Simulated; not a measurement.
# What PBE and r²SCAN cost for Pt7

The system is a slab of composition Pt7. A relaxation of the atoms at the r²SCAN level (7 atoms, 16×16×1 k mesh) finished in 59 s, on 8 threads of an Arm Neoverse V1. Every run below took under five minutes.

Starting cell: 7 atoms, edges of 2.775, 2.775 and 28.593 Å, angles of 90°, 90° and 60°. Relaxations of the atoms, run with an electronic-structure code. Further output: fields on a grid and field gradients. Settings: a 16×16×1 k mesh; no spin polarisation.

| Method | Basis | Gap (eV) | Wall time | Hardware |
| --- | --- | --- | --- | --- |
| LDA | PAW, 420 eV | none | 19 s | 8 threads, Arm Neoverse V2 |
| PBE | PAW, 420 eV | none | 26 s | 8 threads, Arm Neoverse V1 |
| r²SCAN | PAW, 500 eV | none | 59 s | 8 threads, Arm Neoverse V1 |

No ratio to PBE is drawn for r²SCAN, since the runs differ in settings.

The r²SCAN run was launched with `dft run input.yaml --threads 8 --pin off --max-ram 20480MiB --backend cpu --events-out ev --progress --plain --runs-dir out`.

Each time is the wall time of a single run on a shared host, where other jobs can slow it. The program was a development build of December 2026, and later builds may differ in speed. The results hold for the settings shown, and need not be converged.
